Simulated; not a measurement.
# WN2H2Cl2: results and run times by method

WN2H2Cl2 has 7 atoms, and is taken here with a charge of +1 and with spin multiplicity 2. A run at the PBE0-D4/def2-TZVP level (188 basis functions) needed 8.5 s, on 4 threads of an Arm Neoverse V2, building on an earlier run. Every run below took under a minute.

Neighbour distances: W–Cl 2.30 Å, W–N 1.76 Å, N–H 1.02 Å. Single points, computed with an electronic-structure code. Settings: def2-TZVP (188 functions); unrestricted; no search from other starts; core potential; started from an earlier run. Hardware for each run: 4 threads of an Arm Neoverse V2.

| Method | Energy (hartree) | Wall time |
| --- | --- | --- |
| PBE-D4 | −1097.65785 | 4.7 s |
| r²SCAN-D4 | −1098.01815 | 12 s |
| PBE0-D4 | −1097.64548 | 8.5 s |

No ratio to PBE-D4 is drawn for r²SCAN-D4 or PBE0-D4, because of a start from an earlier run.

The PBE0-D4 run was launched with `dft run in.yaml --threads 4 --pin off --events-out ev --progress --plain --max-ram 3916MiB`.

Each time is the wall time of a single run on a host shared with other jobs, which makes it rough. The times of the program are those of a development build of December 2026. Results belong to these settings; their convergence is not shown here.
